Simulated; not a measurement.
How long does CCSD(T) take for NbCl2F3?

NbCl2F3 (SMILES [F][Nb]([F])([F])([Cl])[Cl]) has 6 atoms, and is taken here as neutral and with spin multiplicity 1. A run at the CCSD(T)/def2-TZVPP level (233 basis functions) took 4.2 min, on 4 threads of an Arm Neoverse V2.

Neighbour distances: Nb–Cl 2.25 to 2.31 Å, Nb–F 1.83 to 1.86 Å. Single points, run with an electronic-structure code. Settings: core potential. Each one ran with 4 threads of an Arm Neoverse V2.

Method     Basis                       Energy (hartree)  Correlation energy (hartree)  HOMO–LUMO gap (eV)  Dipole (D)  Wall time  Notes
LDA        def2-TZVPP (233 functions)  −1272.44352       –                             3.67                –           1.7 s
revPBE-D4  def2-TZVPP (233 functions)  −1277.19262       –                             3.72                –           2.1 s
B97M-V     def2-TZVPP (233 functions)  −1277.06548       –                             4.18                –           8.0 s
r²SCAN-D4  def2-TZVPP (233 functions)  −1277.26140       –                             4.06                0.78        5.0 s      also forces
HSE06-D4   def2-TZVPP (233 functions)  −1276.76540       –                             4.94                –           3.5 s
LC-ωPBE    def2-TZVPP (233 functions)  −1276.98074       –                             10.57               –           2.5 s
PBE0-D4    def2-TZVPP (233 functions)  −1276.79344       –                             5.72                –           3.5 s
PBE-QIDH   def2-TZVPP (233 functions)  −1276.52281       –                             –                   –           5.5 s      13 frozen orbitals
MP2        def2-QZVPP (392 functions)  −1275.92929       −1.75327                      –                   –           12 s       13 frozen orbitals
RPA@PBE    def2-TZVPP (233 functions)  −1276.40838       −2.39753                      –                   –           5.5 s      13 frozen orbitals
CCSD(T)    def2-TZVPP (233 functions)  −1275.79780       −1.66682                      –                   –           4.2 min    13 frozen orbitals

At the same numerical settings on the same kind of machine, PBE-QIDH/def2-TZVPP took about 3.2 times as long as LDA/def2-TZVPP, RPA@PBE/def2-TZVPP about 3.2 times and CCSD(T)/def2-TZVPP about 140 times. No ratio to LDA/def2-TZVPP is drawn for r²SCAN-D4/def2-TZVPP or MP2/def2-QZVPP, since the runs differ in settings.

The CCSD(T)/def2-TZVPP run was launched with:
    dft run in.yaml --threads 4 --pin off --events-out ev --progress --plain --max-ram 10444MiB

Times are wall-clock times, each measured once on a host shared with other jobs, which makes it rough. The program was a development build of December 2026, and later builds may differ in speed. Unless noted, its times include a search for a lower state from other starts. The results hold for the settings shown, and need not be converged.
